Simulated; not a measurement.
SiS at 10 levels of theory: results, times and hardware

SiS has 2 atoms, and is taken here with a charge of +1 and with spin multiplicity 4, which need not be its ground state. A run at the CCSD(T)/def2-QZVPP level (140 basis functions) finished in 59 s, on 4 threads of an Arm Neoverse V2. Every run below took under a minute.

Neighbour distances: Si–S 2.14 Å. Single points, run with an electronic-structure code. Settings: def2-QZVPP (140 functions); unrestricted.

Method   Energy (hartree)  Correlation energy (hartree)  Wall time  Hardware                    Notes
BLYP     −687.27248        –                             18 s       1 thread, Arm Neoverse V2
PBE      −686.94262        –                             16 s       1 thread, Arm Neoverse V2
B97M-V   −687.07103        –                             48 s       1 thread, Arm Neoverse V2
r²SCAN   −687.20260        –                             49 s       1 thread, Arm Neoverse V2
HF       −686.10637        –                             15 s       1 thread, Arm Neoverse V2
B3LYP    −687.29130        –                             30 s       1 thread, Arm Neoverse V2
PBE0     −686.99440        –                             17 s       1 thread, Arm Neoverse V2
ωB97M-V  −687.21000        –                             43 s       1 thread, Arm Neoverse V2
B2PLYP   −687.01479        –                             19 s       1 thread, Arm Neoverse V2   10 frozen orbitals
CCSD(T)  −686.34845        −0.24208                      59 s       4 threads, Arm Neoverse V2  10 frozen orbitals

No ratio to PBE is drawn for the higher levels, because of different hardware or searches for a lower state.

The CCSD(T) run was launched with:
    dft run in.yaml --threads 4 --pin off --events-out ev --progress --plain --max-ram 9574MiB

Times are wall-clock times, each measured once on a shared host, where other jobs can slow it. The times of the program are those of a development build of December 2026. Unless noted, its times include a search for a lower state from other starts. The results hold for the settings shown, and need not be converged.
